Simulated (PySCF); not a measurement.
# CH5Cl3O3Si3 at 2 levels of theory: results, times and hardware

CH5Cl3O3Si3 (SMILES ClC(Cl)(Cl)[SiH]1O[SiH2]O[SiH2]O1) has 15 atoms, and is taken here as neutral and with spin multiplicity 1. An NMR calculation at the PBE0/pcSseg-1 level (237 basis functions) needed 52 s in PySCF, on 1 thread of an Arm Neoverse V1. Every run below took under five minutes.

Neighbour distances: C–Cl 1.78 to 1.79 Å, Si–O 1.65 to 1.67 Å, Si–C 1.91 Å, Si–H 1.48 Å. NMR calculations, run with PySCF 2.14.0 (with in-house routines). Settings: pcSseg-1 (237 functions); density fitting. Each run used 1 thread of an Arm Neoverse V1.

| Method | Mean C shielding (ppm) | Mean H shielding (ppm) | HOMO–LUMO gap (eV) | Wall time | Notes |
| --- | --- | --- | --- | --- | --- |
| PBE0 | 74.0 | 26.09 | 7.47 | 52 s | continuum solvent, chloroform; also field gradients |
| ωB97X-D | 76.8 | 26.36 | 11.20 | 70 s |  |

No cost ratio is given, since the runs differ in settings.

Each time is the wall time of a single run on a host shared with other jobs, which makes it rough. The results hold for the settings shown, and need not be converged.
